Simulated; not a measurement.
# CH7OSbSi at 11 levels of theory: results, times and hardware

CH7OSbSi (SMILES C[SiH2][SbH][OH]) has 11 atoms, and is taken here as neutral and with spin multiplicity 1. A run at the CCSD(T)/def2-TZVPP level (252 basis functions) finished in 2.8 min, on 4 threads of an Arm Neoverse V2. Every run below took under five minutes.

Neighbour distances include: Si–Sb 2.58 Å, Sb–O 1.99 Å, Si–C 1.87 Å, Sb–H 1.72 Å. Single points, computed with an electronic-structure code. Settings: core potential. Hardware for each run: 4 threads of an Arm Neoverse V2.

| Method | Basis | Energy (hartree) | Correlation energy (hartree) | HOMO–LUMO gap (eV) | Dipole (D) | Wall time | Notes |
| --- | --- | --- | --- | --- | --- | --- | --- |
| BLYP-D4 | def2-TZVPP (252 functions) | −647.28891 | – | 3.75 | – | 1.7 s |  |
| revPBE-D4 | def2-TZVPP (252 functions) | −647.33955 | – | 3.84 | – | 1.7 s |  |
| B97M-V | def2-TZVPP (252 functions) | −647.26961 | – | 4.17 | – | 8.0 s |  |
| r²SCAN-D4 | def2-TZVPP (252 functions) | −647.37181 | – | 4.25 | 0.49 | 3.8 s | also forces |
| BHLYP-D4 | def2-TZVPP (252 functions) | −647.24362 | – | 7.27 | – | 2.6 s |  |
| HSE06-D4 | def2-TZVPP (252 functions) | −647.10825 | – | 4.83 | – | 2.8 s |  |
| PBE0-D4 | def2-TZVPP (252 functions) | −647.12350 | – | 5.59 | – | 2.5 s |  |
| B2PLYP | def2-TZVPP (252 functions) | −646.94288 | – | – | – | 4.6 s | 11 frozen orbitals |
| MP2 | def2-QZVPP (476 functions) | −646.27650 | −1.18552 | – | – | 17 s | 11 frozen orbitals |
| RPA@PBE | def2-TZVPP (252 functions) | −646.44553 | −1.43118 | – | – | 5.5 s | 11 frozen orbitals |
| CCSD(T) | def2-TZVPP (252 functions) | −646.04115 | −0.96761 | – | – | 2.8 min | 11 frozen orbitals |

At the same numerical settings on the same kind of machine, B2PLYP/def2-TZVPP took about 2.7 times as long as BLYP-D4/def2-TZVPP, RPA@PBE/def2-TZVPP about 3.2 times and CCSD(T)/def2-TZVPP about 99 times. No ratio to BLYP-D4/def2-TZVPP is drawn for r²SCAN-D4/def2-TZVPP or MP2/def2-QZVPP, since the runs differ in settings.

The CCSD(T)/def2-TZVPP run was launched with `dft run in.yaml --threads 4 --pin off --events-out ev --progress --plain --max-ram 10444MiB`.

Each time is the wall time of a single run on a host shared with other jobs, which makes it rough. The program was a development build of December 2026, and later builds may differ in speed. Unless noted, its times include a search for a lower state from other starts. Results belong to these settings; their convergence is not shown here.
